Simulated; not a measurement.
# The cost of calculations on Ru2Pt2

Ru2Pt2 has 4 atoms, and is taken here as neutral and with spin multiplicity 3, which need not be its ground state. A run at the RPA@PBE/def2-TZVP level (160 basis functions) needed 30 s, on 2 threads of an Arm Neoverse V1, building on an earlier run. Every run below took under five minutes.

Neighbour distances: Ru–Pt 2.49 Å, Ru–Ru 2.22 Å. Single points, run with an electronic-structure code. Settings: def2-TZVP (160 functions); unrestricted; no search from other starts; core potential; started from an earlier run. Each run used 2 threads of an Arm Neoverse V1.

| Method | Energy (hartree) | Correlation energy (hartree) | Wall time | Notes |
| --- | --- | --- | --- | --- |
| PBE-D4 | −428.66473 | – | 32 s |  |
| r²SCAN-D4 | −428.66857 | – | 49 s |  |
| B3LYP-D4 | −428.60760 | – | 60 s |  |
| PBE0-D4 | −428.40008 | – | 59 s |  |
| r²SCAN0-D4 | −428.37512 | – | 2.0 min |  |
| MP2 | −426.69038 | −1.72636 | 45 s | no frozen orbitals |
| RPA@PBE | −427.30059 | −2.60253 | 30 s | no frozen orbitals |

No ratio to PBE-D4 is drawn for the higher levels, because of a start from an earlier run. ⟨S²⟩ of the unrestricted determinant reaches 5.13, against 2.00 for a pure spin state.

The RPA@PBE run was launched with `dft run in.yaml --threads 2 --pin off --events-out ev --progress --plain --max-ram 4352MiB`.

Times are wall-clock times, each measured once on a shared host, where other jobs can slow it. The times of the program are those of a development build of December 2026. Results belong to these settings; their convergence is not shown here.
